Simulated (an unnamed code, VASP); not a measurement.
# How long does HSE06 take for Rb3Sb?

The system is a crystal of composition Rb3Sb. A run at the HSE06 level (4 atoms, 4×4×4 k mesh) took 1.9 min in the unnamed code, on 2 threads of an Arm Neoverse V1.

Cell: 4 atoms, space group Fm-3m, edges of 6.248 Å, angles of 60°, 43.12 Å³ per atom. Single points with forces and stress, run with the unnamed code. Settings: a 4×4×4 k mesh; no spin polarisation.

| Method | Basis | Gap (eV) | Pressure (GPa) | Wall time | Hardware | Notes |
| --- | --- | --- | --- | --- | --- | --- |
| PBE | PAW, 420 eV | 0.53 | 0.5 | 2.0 s | 4 threads, Arm Neoverse N1 | also fields on a grid |
| r²SCAN | PAW, 500 eV | 1.05 | 0.0 | 3.4 s | 2 threads, Arm Neoverse V1 |  |
| HSE06 | PAW, 420 eV | 1.11 | 0.2 | 1.9 min | 2 threads, Arm Neoverse V1 | also bands on a path |
| PBE0 | PAW, 420 eV | 1.70 | 0.1 | 1.9 min | 2 threads, Arm Neoverse V1 | also bands on a path |

No ratio to PBE is drawn for r²SCAN, HSE06 or PBE0, since the runs differ in hardware and settings. The gap is 0.58 eV wider with HSE06 than with PBE.

The cell is the same as above. Single points, computed with VASP 6.6.1. Settings: a 4×4×4 k mesh; no spin polarisation. Hardware for each run: 1 MPI rank on an Intel Xeon Platinum 8488C (Sapphire Rapids).

| Method | Basis | Gap (eV) | Pressure (GPa) |
| --- | --- | --- | --- |
| PBE | PAW (Rb_sv, Sb), 500 eV | 0.53 | 0.5 |
| r²SCAN | PAW (Rb_sv, Sb), 550 eV | 1.05 | 0.1 |
| HSE06 | PAW (Rb_sv, Sb), 400 eV | 1.13 | 0.1 |

Starting cell: 4 atoms, space group Fm-3m, edges of 6.332 Å, angles of 60°, 44.88 Å³ per atom. Relaxations of cell and atoms, computed with the unnamed code. Settings: a 4×4×4 k mesh; no spin polarisation. Hardware for each run: 2 threads of an Arm Neoverse V1.

| Method | Basis | Relaxed volume (Å³/atom) | Gap (eV) | Wall time | Notes |
| --- | --- | --- | --- | --- | --- |
| LDA | PAW, 420 eV | 38.81 | 0.59 | 5.3 s | also fields on a grid |
| r²SCAN | PAW, 500 eV | 43.12 | 1.05 | 12 s |  |

No ratio is drawn from the two times, since the runs differ in settings.

The HSE06 (unnamed code) run was launched with `dft run input.yaml --threads 2 --pin off --max-ram 2211MiB --backend cpu --events-out ev --progress --plain --runs-dir out`.

Times are wall-clock times, each measured once on a shared host, where other jobs can slow it. The times of the unnamed code are those of a development build of December 2026. Gaps are read on the k mesh, which can miss the band edges. Results belong to these settings; their convergence is not shown here.
